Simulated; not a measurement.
# Timings for ZnSi40C4H34O8: PBE, HSE06 and more

The system is a slab of composition ZnSi40C4H34O8. A run at the HSE06-D3(BJ) level (87 atoms, 1×1×1 k mesh) needed 8.3 s, on one NVIDIA H100 GPU and 4 threads of an AMD EPYC 7R13 (Zen 3).

Cell: 87 atoms, edges of 10.862, 10.862 and 24.070 Å, angles of 90°. Single points, computed with an electronic-structure code. Settings: a 1×1×1 k mesh; no spin polarisation. Hardware for each run: one NVIDIA H100 GPU and 4 threads of an AMD EPYC 7R13 (Zen 3).

| Method | Basis | Gap (eV) | Largest force (eV/Å) | Wall time | Notes |
| --- | --- | --- | --- | --- | --- |
| PBE | PAW, 420 eV | 1.35 | 0.315 | 2.3 s | also forces |
| revPBE-D3(BJ) | PAW, 420 eV | 1.41 | 0.312 | 2.4 s | also forces |
| r²SCAN | PAW, 500 eV | 1.60 | 0.501 | 4.6 s | also forces |
| HSE06-D3(BJ) | PAW, 420 eV | 2.09 | – | 8.3 s |  |

No ratio to PBE is drawn for r²SCAN or HSE06-D3(BJ), since the runs differ in settings. From PBE to HSE06-D3(BJ) the gap goes from 1.35 to 2.09 eV.

Each time is the wall time of a single run on a shared host, where other jobs can slow it. Other jobs may have used the GPU too. The times of the program are those of a development build of December 2026. Gaps lie between the cell's highest filled and lowest empty level on the k mesh. Results belong to these settings; their convergence is not shown here.
